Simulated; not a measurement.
# Timings for B2SiH2BrF: r²SCAN, CCSD(T) and more

B2SiH2BrF (SMILES FB=[BH-][SiH+]Br) has 7 atoms, and is taken here as neutral and with spin multiplicity 1. A run at the CCSD(T)/def2-SVP level (102 basis functions) took 8.4 s, on 2 threads of an Intel Xeon Platinum 8259CL (Cascade Lake). Every run below took under a minute.

Neighbour distances include: Si–Br 2.24 Å, B–Si 1.86 Å, B–F 1.28 Å, B–B 1.55 Å. Single points, computed with an electronic-structure code. Hardware for each run: 2 threads of an Intel Xeon Platinum 8259CL (Cascade Lake).
- PBE0 (def2-TZVPD, 232 functions; also forces): 12 s; energy −3013.89985 hartree, HOMO–LUMO gap 4.08 eV, dipole 0.26 D
- MP2 (def2-TZVPP, 211 functions; 17 frozen orbitals): 6.3 s; energy −3012.23296 hartree, correlation energy −0.83212 hartree
- CCSD(T) (def2-SVP, 102 functions; 17 frozen orbitals): 8.4 s; energy −3011.52382 hartree, correlation energy −0.72505 hartree

No ratio to PBE0/def2-TZVPD is drawn for MP2/def2-TZVPP or CCSD(T)/def2-SVP, since the runs differ in settings.

Another geometry was used too. Neighbour distances include: Si–Br 2.28 Å, B–Si 1.86 Å, B–F 1.29 Å, B–B 1.51 Å. Single point, run with an electronic-structure code. Settings: def2-SVP (102 functions); no search from other starts. r²SCAN-D4 took 1.8 s on 2 threads of an Intel Xeon Platinum 8259CL (Cascade Lake). Result: energy −3013.77983 hartree, HOMO–LUMO gap 2.58 eV.

The CCSD(T)/def2-SVP run was launched with `dft run input.yaml --threads 2 --pin off --max-ram 4350MiB --events-out events.jsonl --progress --plain --runs-dir runs`.

Times are wall-clock times, each measured once on a host shared with other jobs, which makes it rough. The times of the program are those of a development build of December 2026. Unless noted, its times include a search for a lower state from other starts. The results hold for the settings shown, and need not be converged.
